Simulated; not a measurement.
# The cost of calculations on CsBa2Zn2F9

The system is a crystal of composition CsBa2Zn2F9. A run at the r²SCAN level (14 atoms, 5×5×5 k mesh) needed 50 s, on 1 thread of an Intel Xeon 6975P-C (Granite Rapids). Every run below took under a minute.

Cell: 14 atoms, space group R3m, edges of 7.962 Å, angles of 44.3°, 15.98 Å³ per atom. Single points with forces, stress, populations and field gradients, run with an electronic-structure code. Settings: a 5×5×5 k mesh; no spin polarisation. Each one ran with 1 thread of an Intel Xeon 6975P-C (Granite Rapids).
- PBE (plane waves to 420 eV with PAW): 26 s; gap 4.84 eV, pressure −0.3 GPa, largest force 0.029 eV/Å
- r²SCAN (plane waves to 500 eV with PAW): 50 s; gap 5.61 eV, pressure −3.7 GPa, largest force 0.256 eV/Å

No cost ratio is given, since the runs differ in settings.

The r²SCAN run was launched with `dft run input.yaml --threads 1 --pin off --max-ram 2560MiB --backend cpu --events-out ev --progress --plain --runs-dir out`.

Times are wall-clock times, each measured once on a shared host, where other jobs can slow it. The times of the program are those of a development build of December 2026. Gaps are read on the k mesh, which can miss the band edges. Results belong to these settings; their convergence is not shown here.
